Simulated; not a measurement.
What PBE and CCSD(T) cost for SiH5OBr

SiH5OBr has 8 atoms, and is taken here as neutral and with spin multiplicity 1. A run at the CCSD(T)/def2-TZVPP level (191 basis functions) needed 51 s, on 4 threads of an Arm Neoverse V2. Every run below took under a minute.

Neighbour distances include: Si–Br 2.22 Å, Si–O 1.63 Å, Si–H 1.47 to 1.48 Å, O–H 0.96 Å. No bond of normal length joins SiH3OBr and H2, which come within 3.03 Å. The geometry need not be a minimum. Single points, computed with an electronic-structure code. Hardware for each run: 4 threads of an Arm Neoverse V2.

Method     Basis                       Energy (hartree)  Correlation energy (hartree)  HOMO–LUMO gap (eV)  Wall time  Notes
BLYP-D4    def2-TZVPP (191 functions)  −2941.99841       –                             –                   1.3 s
PBE-D4     def2-TZVPP (191 functions)  −2941.36236       –                             –                   1.3 s
B97M-V     def2-TZVPP (191 functions)  −2941.42587       –                             –                   6.5 s
r²SCAN-D4  def2-TZVPP (191 functions)  −2941.90862       –                             –                   2.7 s
HF         STO-3G (37 functions)       −2907.02637       –                             –                   0.10 s
B3LYP-D4   def2-TZVPP (191 functions)  −2942.05357       –                             –                   1.8 s
PBE0-D4    def2-TZVPP (191 functions)  −2941.48490       –                             8.48                1.9 s
ωB97M-V    def2-TZVPP (191 functions)  −2941.78536       –                             –                   6.0 s
PBE-QIDH   def2-TZVPP (191 functions)  −2941.08269       –                             –                   3.4 s      15 frozen orbitals
MP2        def2-QZVPP (366 functions)  −2940.32463       −1.02237                      –                   12 s       15 frozen orbitals
RPA@PBE    def2-TZVPP (191 functions)  −2940.27937       −1.08505                      –                   2.8 s      15 frozen orbitals
CCSD(T)    def2-TZVPP (191 functions)  −2939.96331       −0.72415                      –                   51 s       15 frozen orbitals

On like hardware and at like settings, PBE-QIDH/def2-TZVPP took about 2.6 times as long as PBE-D4/def2-TZVPP, RPA@PBE/def2-TZVPP about 2.1 times and CCSD(T)/def2-TZVPP about 39 times. No ratio to PBE-D4/def2-TZVPP is drawn for MP2/def2-QZVPP, since the runs differ in settings.

The CCSD(T)/def2-TZVPP run was launched with:
    dft run in.yaml --threads 4 --pin off --events-out ev --progress --plain --max-ram 9574MiB

Times are wall-clock times, each measured once on a host shared with other jobs, which makes it rough. The program was a development build of December 2026, and later builds may differ in speed. Unless noted, its times include a search for a lower state from other starts. The results hold for the settings shown, and need not be converged.
